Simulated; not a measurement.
Timings for C12H24Cl3MnO3: PBE, MP2 and more

C12H24Cl3MnO3 has 43 atoms, and is taken here as neutral and with spin multiplicity 1. A run at the MP2/def2-SVP level (415 basis functions) needed 14 s, on one NVIDIA H100 GPU and 2 threads of an AMD EPYC 7R13 (Zen 3), building on an earlier run. Every run below took under a minute.

Neighbour distances include: Mn–Cl 2.23 to 2.31 Å, Mn–O 1.99 to 2.08 Å, C–O 1.45 to 1.47 Å, C–C 1.52 to 1.55 Å. Single points, run with an electronic-structure code. Settings: no search from other starts. Each one ran with one NVIDIA H100 GPU and 2 threads of an AMD EPYC 7R13 (Zen 3).

Method     Basis                      Energy (hartree)  Correlation energy (hartree)  HOMO–LUMO gap (eV)  Wall time  Notes
LDA        def2-TZVP (765 functions)  −3216.60811       –                             –                   4.9 s      density fitting; started from an earlier run
PBE-D4     def2-TZVP (765 functions)  −3227.76479       –                             –                   6.0 s      density fitting; started from an earlier run
r²SCAN-D4  def2-TZVP (765 functions)  −3228.90366       –                             0.22                8.5 s      density fitting; started from an earlier run
HF         STO-3G (144 functions)     −3186.08433       –                             17.28               2.5 s
B3LYP-D4   def2-TZVP (765 functions)  −3229.54771       –                             2.71                7.5 s      density fitting; started from an earlier run
HSE06-D4   def2-TZVP (765 functions)  −3227.85594       –                             2.54                8.5 s      density fitting; started from an earlier run
PBE0-D4    def2-TZVP (765 functions)  −3227.92900       –                             3.33                6.5 s      density fitting; started from an earlier run
MP2        def2-SVP (415 functions)   −3223.14955       −2.98494                      –                   14 s       35 frozen orbitals; started from an earlier run

No ratio to PBE-D4/def2-TZVP is drawn for the higher levels, because of different settings or a start from an earlier run. A busy host probably lengthened several of these runs.

The MP2/def2-SVP run was launched with:
    dft run in.yaml --threads 2 --pin off --events-out ev --progress --plain --max-ram 22528MiB --backend cuda --devices 0, --max-vram 18GiB

Times are wall-clock times, each measured once on a shared host, where other jobs can slow it. Other jobs may have used the GPU too. The program was a development build of December 2026, and later builds may differ in speed. The results hold for the settings shown, and need not be converged.
